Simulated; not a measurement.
# SiNH7F2: results and run times by method

SiNH7F2 has 11 atoms, and is taken here as neutral and with spin multiplicity 1. A run at the CCSD(T)/def2-TZVPP level (233 basis functions) needed 94 s, on 4 threads of an AMD EPYC 7R43 (Zen 3). Every run below took under five minutes.

Neighbour distances: Si–N 1.85 Å, Si–H 1.47 to 1.50 Å, F–H 1.07 Å, N–H 1.01 to 1.14 Å. No bond of normal length joins SiNH6, HF and F, which come within 1.23 Å. The geometry comes from a search for a transition state. Single points, computed with an electronic-structure code. Each one ran with 4 threads of an AMD EPYC 7R43 (Zen 3).

| Method | Basis | Energy (hartree) | Correlation energy (hartree) | HOMO–LUMO gap (eV) | Wall time | Notes |
| --- | --- | --- | --- | --- | --- | --- |
| LDA | def2-TZVPP (233 functions) | −545.38039 | – | – | 1.9 s |  |
| PBE-D4 | def2-TZVPP (233 functions) | −547.89595 | – | – | 2.1 s |  |
| B97M-V | def2-TZVPP (233 functions) | −548.13790 | – | – | 7.5 s |  |
| r²SCAN-D4 | def2-TZVPP (233 functions) | −548.16533 | – | – | 3.8 s |  |
| HF | STO-3G (31 functions) | −539.37139 | – | – | 0.15 s |  |
| B3LYP-D4 | def2-TZVPP (233 functions) | −548.34742 | – | – | 2.0 s |  |
| PBE0-D4 | def2-TZVPP (233 functions) | −547.92732 | – | 8.50 | 2.9 s |  |
| ωB97M-V | def2-TZVPP (233 functions) | −548.19068 | – | – | 8.0 s |  |
| B2PLYP | def2-TZVPP (233 functions) | −548.02962 | – | – | 5.5 s | 8 frozen orbitals |
| MP2 | def2-QZVPP (451 functions) | −547.49386 | −1.00041 | – | 16 s | 8 frozen orbitals |
| RPA@PBE | def2-TZVPP (233 functions) | −547.88514 | −1.47204 | – | 4.1 s | 8 frozen orbitals |
| CCSD(T) | def2-TZVPP (233 functions) | −547.45365 | −0.98115 | – | 94 s | 8 frozen orbitals |

With matching settings and hardware, B2PLYP/def2-TZVPP took about 2.7 times as long as PBE-D4/def2-TZVPP, RPA@PBE/def2-TZVPP about 2.0 times and CCSD(T)/def2-TZVPP about 45 times. No ratio to PBE-D4/def2-TZVPP is drawn for MP2/def2-QZVPP, since the runs differ in settings.

The CCSD(T)/def2-TZVPP run was launched with `dft run in.yaml --threads 4 --pin off --events-out ev --progress --plain --max-ram 9574MiB`.

Each time is the wall time of a single run on a shared host, where other jobs can slow it. The times of the program are those of a development build of December 2026. Unless noted, its times include a search for a lower state from other starts. The results hold for the settings shown, and need not be converged.
